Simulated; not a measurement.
# The cost of calculations on TaNHClF2

TaNHClF2 (SMILES [NH]=[Ta]([F])([F])[Cl]) has 6 atoms, and is taken here as neutral and with spin multiplicity 1. A run at the CCSD(T)/def2-TZVPP level (205 basis functions) needed 2.3 min, on 4 threads of an Arm Neoverse V2. Every run below took under five minutes.

Neighbour distances: Ta–Cl 2.30 Å, Ta–F 1.87 Å, Ta–N 1.75 Å, N–H 1.01 Å. Single points, computed with an electronic-structure code. Settings: core potential. Hardware for each run: 4 threads of an Arm Neoverse V2.

| Method | Basis | Energy (hartree) | Correlation energy (hartree) | HOMO–LUMO gap (eV) | Dipole (D) | Wall time | Notes |
| --- | --- | --- | --- | --- | --- | --- | --- |
| BLYP-D4 | def2-TZVPP (205 functions) | −772.62637 | – | 4.67 | – | 1.9 s |  |
| revPBE-D4 | def2-TZVPP (205 functions) | −772.55897 | – | 4.76 | – | 1.7 s |  |
| B97M-V | def2-TZVPP (205 functions) | −772.45437 | – | 5.20 | – | 7.0 s |  |
| r²SCAN-D4 | def2-TZVPP (205 functions) | −772.54707 | – | 5.17 | 0.76 | 4.2 s | also forces |
| CAM-B3LYP-D4 | def2-TZVPP (205 functions) | −772.55293 | – | 9.39 | – | 2.7 s |  |
| HSE06-D4 | def2-TZVPP (205 functions) | −772.21498 | – | 6.15 | – | 2.6 s |  |
| PBE0-D4 | def2-TZVPP (205 functions) | −772.23422 | – | 6.93 | – | 2.2 s |  |
| PBE-QIDH | def2-TZVPP (205 functions) | −772.02678 | – | – | – | 4.2 s | 8 frozen orbitals |
| MP2 | def2-QZVPP (352 functions) | −771.64023 | −1.43865 | – | – | 10 s | 8 frozen orbitals |
| RPA@PBE | def2-TZVPP (205 functions) | −772.01844 | −1.92906 | – | – | 5.0 s | 8 frozen orbitals |
| CCSD(T) | def2-TZVPP (205 functions) | −771.52665 | −1.35037 | – | – | 2.3 min | 8 frozen orbitals |

On like hardware and at like settings, PBE-QIDH/def2-TZVPP took about 2.3 times as long as BLYP-D4/def2-TZVPP, RPA@PBE/def2-TZVPP about 2.7 times and CCSD(T)/def2-TZVPP about 74 times. No ratio to BLYP-D4/def2-TZVPP is drawn for r²SCAN-D4/def2-TZVPP or MP2/def2-QZVPP, since the runs differ in settings.

The CCSD(T)/def2-TZVPP run was launched with `dft run in.yaml --threads 4 --pin off --events-out ev --progress --plain --max-ram 10444MiB`.

Each time is the wall time of a single run on a shared host, where other jobs can slow it. The program was a development build of December 2026, and later builds may differ in speed. Unless noted, its times include a search for a lower state from other starts. Results belong to these settings; their convergence is not shown here.
